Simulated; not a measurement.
# CH3ClGa: results and run times by method

CH3ClGa has 6 atoms, and is taken here with a charge of +1 and with spin multiplicity 1. A run at the CCSD(T)/def2-TZVPP level (163 basis functions) took 36 s, on 2 threads of an Arm Neoverse V1.

Neighbour distances: Ga–C 2.16 Å, C–Cl 1.61 Å, Cl–H 1.38 Å, C–H 1.09 Å. Single points, run with an electronic-structure code. Settings: def2-TZVPP (163 functions). Hardware for each run: 2 threads of an Arm Neoverse V1.
- PBE-D4: 1.9 s; energy −2423.97600 hartree
- r²SCAN-D4: 4.1 s; energy −2424.42308 hartree
- B3LYP-D4: 2.8 s; energy −2424.56706 hartree
- PBE0-D4: 2.7 s; energy −2424.03849 hartree, HOMO–LUMO gap 4.66 eV
- ωB97M-V: 9.0 s; energy −2424.32881 hartree
- CCSD(T) (15 frozen orbitals): 36 s; energy −2422.51081 hartree, correlation energy −0.64347 hartree

At the same numerical settings on the same kind of machine, r²SCAN-D4 took about 2.2 times as long as PBE-D4, ωB97M-V about 4.7 times and CCSD(T) about 19 times.

The CCSD(T) run was launched with `dft run in.yaml --threads 2 --pin off --events-out ev --progress --plain --max-ram 4352MiB`.

Times are wall-clock times, each measured once on a shared host, where other jobs can slow it. The program was a development build of December 2026, and later builds may differ in speed. Unless noted, its times include a search for a lower state from other starts. The results hold for the settings shown, and need not be converged.
